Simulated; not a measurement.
# MnBr2 at 3 levels of theory: results, times and hardware

MnBr2 has 3 atoms, and is taken here with a charge of +1 and with spin multiplicity 3, which need not be its ground state. A run at the PBE0-D4/def2-TZVP level (141 basis functions) finished in 30 s, on 4 threads of an Arm Neoverse V2.

Neighbour distances: Mn–Br 2.29 Å. Single points, run with an electronic-structure code. Settings: def2-TZVP (141 functions); unrestricted; no search from other starts. Each one ran with 4 threads of an Arm Neoverse V2.
- PBE-D4 (started from an earlier run): 11 s; energy −6298.05267 hartree
- r²SCAN-D4 (started from an earlier run): 59 s; energy −6298.99455 hartree
- PBE0-D4: 30 s; energy −6298.21922 hartree

No ratio to PBE-D4 is drawn for r²SCAN-D4 or PBE0-D4, because of different settings or a start from an earlier run. ⟨S²⟩ of the unrestricted determinant reaches 3.62, against 2.00 for a pure spin state.

The PBE0-D4 run was launched with `dft run in.yaml --threads 4 --pin off --events-out ev --progress --plain --max-ram 3916MiB`.

Times are wall-clock times, each measured once on a shared host, where other jobs can slow it. The times of the program are those of a development build of December 2026. Results belong to these settings; their convergence is not shown here.
